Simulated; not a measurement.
# PbCN2H5Br3 at 5 levels of theory: results, times and hardware

The system is a crystal of composition PbCN2H5Br3. A run at the HSE06 level (12 atoms, 4×4×4 k mesh) finished in 1.8 min, on one NVIDIA H100 GPU and 2 threads of an AMD EPYC 7R13 (Zen 3).

Cell: 12 atoms, space group Pmm2, edges of 6.011, 6.117 and 5.902 Å, angles of 90°, 18.09 Å³ per atom. Single points with forces, stress and bands on a path, computed with an electronic-structure code. Settings: a 4×4×4 k mesh; no spin polarisation. Each run used one NVIDIA H100 GPU and 2 threads of an AMD EPYC 7R13 (Zen 3).
- PBE (plane waves to 420 eV with PAW): 38 s; gap 1.68 eV, pressure 2.0 GPa, largest force 0.333 eV/Å
- r²SCAN (plane waves to 500 eV with PAW): 27 s; gap 2.05 eV, pressure 0.5 GPa, largest force 0.050 eV/Å
- HSE06 (plane waves to 420 eV with PAW): 1.8 min; gap 2.31 eV, pressure 0.7 GPa, largest force 0.312 eV/Å
- PBE0 (plane waves to 420 eV with PAW): 79 s; gap 2.94 eV, pressure 0.7 GPa, largest force 0.314 eV/Å

No ratio to PBE is drawn for r²SCAN, HSE06 or PBE0, since the runs differ in settings. The gap is 0.63 eV wider with HSE06 than with PBE.

Starting cell: 12 atoms, space group Pmm2, edges of 6.053, 6.131 and 5.913 Å, angles of 90°, 18.28 Å³ per atom. Relaxation of cell and atoms, computed with an electronic-structure code. Settings: plane waves to 500 eV with PAW; a 4×4×4 k mesh; no spin polarisation. r²SCAN+rVV10 took 63 s on one NVIDIA H100 GPU and 2 threads of an AMD EPYC 7R13 (Zen 3). Result: relaxed volume 18.09 Å³/atom, gap 2.02 eV.

Times are wall-clock times, each measured once on a shared host, where other jobs can slow it. Other jobs may have used the GPU too. The program was a development build of December 2026, and later builds may differ in speed. Gaps are read on the k mesh, which can miss the band edges. The results hold for the settings shown, and need not be converged.
